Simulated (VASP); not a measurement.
# Timings for BeTe3: PBE and r²SCAN

The system is a periodic cell of composition BeTe3. A run at the r²SCAN level (4 atoms, 10×10×6 k mesh) took 24 min in VASP, with 1 MPI rank on an AMD EPYC (Zen 5).

Cell: 4 atoms, edges of 3.910, 3.910 and 7.765 Å, angles of 90.3°, 90.3° and 90°, 29.67 Å³ per atom. Single points with forces and stress, run with VASP 6.6.1. Settings: a 10×10×6 k mesh; no spin polarisation.
- PBE (plane waves to 520 eV with PAW (Be, Te)): 3.5 min with 1 MPI rank on an Intel Xeon 6975P-C (Granite Rapids); no gap, pressure 0.0 GPa, largest force 0.020 eV/Å
- r²SCAN (plane waves to 660 eV with PAW (Be, Te)): 24 min with 1 MPI rank on an AMD EPYC (Zen 5); no gap, pressure −0.3 GPa, largest force 0.031 eV/Å

No cost ratio is given, since the runs differ in hardware and settings. The time of r²SCAN includes a first step with PBE, which took 5.7 min.

Each step of the r²SCAN run was launched with `mpirun -np 1 vasp_std > vasp.out`.

Each time is the wall time of a single run on a host shared with other jobs, which makes it rough. Results belong to these settings; their convergence is not shown here.
